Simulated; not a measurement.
# Timings for In7GaAs8: PBEsol and HSE06

The system is a periodic cell of composition In7GaAs8. A run at the HSE06 level (64 atoms, 1×1×1 shifted k mesh) took 77 s, on one NVIDIA GB300 GPU and 8 threads of an Arm Neoverse V2. Every run below took under five minutes.

Cell: 64 atoms, space group P1, edges of 12.065 Å, angles of 90°, 27.44 Å³ per atom. Single point with forces, populations and analysis of states, run with an electronic-structure code. Settings: plane waves to 420 eV with PAW; a 1×1×1 shifted k mesh; no spin polarisation; symmetry off. HSE06 took 77 s on one NVIDIA GB300 GPU and 8 threads of an Arm Neoverse V2. Result: largest force 0.068 eV/Å.

At one k point in this cell, the results of HSE06 may be off.

Starting cell: 64 atoms, space group P1, edges of 12.072 Å, angles of 90°, 27.49 Å³ per atom. Relaxation of the atoms and part of the cell, computed with an electronic-structure code. Further output: populations. Settings: plane waves to 420 eV with PAW; a 1×1×1 shifted k mesh; no spin polarisation; symmetry off. PBEsol took 11 s on one NVIDIA GB300 GPU and 8 threads of an Arm Neoverse V2. Result: relaxed volume 27.44 Å³/atom, gap 1.05 eV.

The HSE06 run was launched with `dft run in.yaml --threads 8 --pin off --max-ram 118750MiB --runs-dir r --events-out ev --progress --plain --backend cuda --devices 0,`.

Each time is the wall time of a single run on a shared host, where other jobs can slow it. Other jobs may have used the GPU too. The program was a development build of December 2026, and later builds may differ in speed. Gaps are read on the k mesh, which can miss the band edges. The results hold for the settings shown, and need not be converged.
